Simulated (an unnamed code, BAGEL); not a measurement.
# AlNH3SCl: results and run times by method

AlNH3SCl (SMILES [NH2][Al]([SH])[Cl]) has 7 atoms, and is taken here as neutral and with spin multiplicity 3, which need not be its ground state. A run at the ωB97M-V/3-21G level (54 basis functions) needed 31 s in the unnamed code, on 1 thread of an AMD EPYC 7R43 (Zen 3). Every run below took under a minute.

Neighbour distances include: Al–Cl 2.09 Å, Al–S 2.17 Å, Al–N 1.75 Å, S–H 1.34 Å. Single point, run with the unnamed code. Settings: 3-21G (54 functions); unrestricted. ωB97M-V took 31 s on 1 thread of an AMD EPYC 7R43 (Zen 3). Result: energy −1151.39809 hartree.

The geometry is the same as above. Single point, computed with BAGEL 1.2.2. Settings: 6-31G* (74 functions); unrestricted; density fitting with qzvpp-jkfit. HF took 6.6 s on 1 thread of an AMD EPYC 7B13 (Zen 3). Result: energy −1155.01338 hartree, dipole 4.27 D.

The ωB97M-V/3-21G run was launched with `dft run molecule.yaml --threads 1 --pin off --max-ram 2610MiB --events-out events.jsonl --progress --plain --runs-dir runs`.

Each time is the wall time of a single run on a shared host, where other jobs can slow it. The unnamed code was a development build of December 2026, and later builds may differ in speed. Unless noted, its times include a search for a lower state from other starts. The results hold for the settings shown, and need not be converged.
